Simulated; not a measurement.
How long does r²SCAN take for C4H5BClN?

C4H5BClN (SMILES NC1=C(Cl)C=CB1) has 12 atoms, and is taken here as neutral and with spin multiplicity 1. A run at the r²SCAN-D4/def2-SVP level (127 basis functions) took 3.3 s, on 2 threads of an Intel Xeon Platinum 8259CL (Cascade Lake). Every run below took under ten seconds.

Neighbour distances include: C–Cl 1.73 Å, C–N 1.36 Å, C–C 1.35 to 1.46 Å, B–C 1.54 to 1.61 Å. Single points, computed with an electronic-structure code. Each one ran with 2 threads of an Intel Xeon Platinum 8259CL (Cascade Lake).

Method     Basis                     Energy (hartree)  HOMO–LUMO gap (eV)  Wall time  Notes
r²SCAN-D4  def2-SVP (127 functions)  −694.69729        1.01                3.3 s      no search from other starts
HF         STO-3G (44 functions)     −685.14293        –                   0.40 s

No cost ratio is given, since the runs differ in settings.

The r²SCAN-D4/def2-SVP run was launched with:
    dft run input.yaml --threads 2 --pin off --max-ram 5220MiB --events-out events.jsonl --progress --plain --runs-dir runs

Times are wall-clock times, each measured once on a host shared with other jobs, which makes it rough. The times of the program are those of a development build of December 2026. Unless noted, its times include a search for a lower state from other starts. The results hold for the settings shown, and need not be converged.
